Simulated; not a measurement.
# The cost of calculations on CCl2GaNO

CCl2GaNO (SMILES O=C=[N][Ga]([Cl])[Cl]) has 6 atoms, and is taken here as neutral and with spin multiplicity 1. A run at the CCSD(T)/def2-TZVPP level (225 basis functions) finished in 2.5 min, on 4 threads of an Arm Neoverse V2. Every run below took under five minutes.

Neighbour distances: Ga–Cl 2.11 Å, Ga–N 1.81 Å, C–O 1.16 Å, C–N 1.20 Å. Single points, computed with an electronic-structure code. Each run used 4 threads of an Arm Neoverse V2.

| Method | Basis | Energy (hartree) | Correlation energy (hartree) | HOMO–LUMO gap (eV) | Dipole (D) | Wall time | Notes |
| --- | --- | --- | --- | --- | --- | --- | --- |
| LDA | def2-TZVPP (225 functions) | −3006.28941 | – | 5.00 | – | 1.1 s |  |
| BLYP-D4 | def2-TZVPP (225 functions) | −3013.64219 | – | 4.98 | – | 1.9 s |  |
| B97M-V | def2-TZVPP (225 functions) | −3012.95269 | – | 5.63 | – | 6.5 s |  |
| r²SCAN-D4 | def2-TZVPP (225 functions) | −3013.43879 | – | 5.70 | 0.77 | 4.4 s | also forces |
| HSE06-D4 | def2-TZVPP (225 functions) | −3012.83077 | – | 6.68 | – | 3.5 s |  |
| PBE0-D4 | def2-TZVPP (225 functions) | −3012.85402 | – | 7.45 | – | 3.3 s |  |
| ωB97X-V | def2-TZVPP (225 functions) | −3013.21787 | – | 11.91 | – | 7.5 s |  |
| B2PLYP | def2-TZVPP (225 functions) | −3012.85390 | – | – | – | 5.5 s | 22 frozen orbitals |
| MP2 | def2-QZVPP (400 functions) | −3011.23981 | −1.47077 | – | – | 16 s | 22 frozen orbitals |
| RPA@PBE | def2-TZVPP (225 functions) | −3011.36239 | −1.75693 | – | – | 4.1 s | 22 frozen orbitals |
| CCSD(T) | def2-TZVPP (225 functions) | −3010.91226 | −1.21546 | – | – | 2.5 min | 22 frozen orbitals |

At the same numerical settings on the same kind of machine, B2PLYP/def2-TZVPP took about 4.8 times as long as LDA/def2-TZVPP, RPA@PBE/def2-TZVPP about 3.6 times and CCSD(T)/def2-TZVPP about 130 times. No ratio to LDA/def2-TZVPP is drawn for r²SCAN-D4/def2-TZVPP or MP2/def2-QZVPP, since the runs differ in settings.

The CCSD(T)/def2-TZVPP run was launched with `dft run in.yaml --threads 4 --pin off --events-out ev --progress --plain --max-ram 10444MiB`.

Each time is the wall time of a single run on a host shared with other jobs, which makes it rough. The program was a development build of December 2026, and later builds may differ in speed. Unless noted, its times include a search for a lower state from other starts. The results hold for the settings shown, and need not be converged.
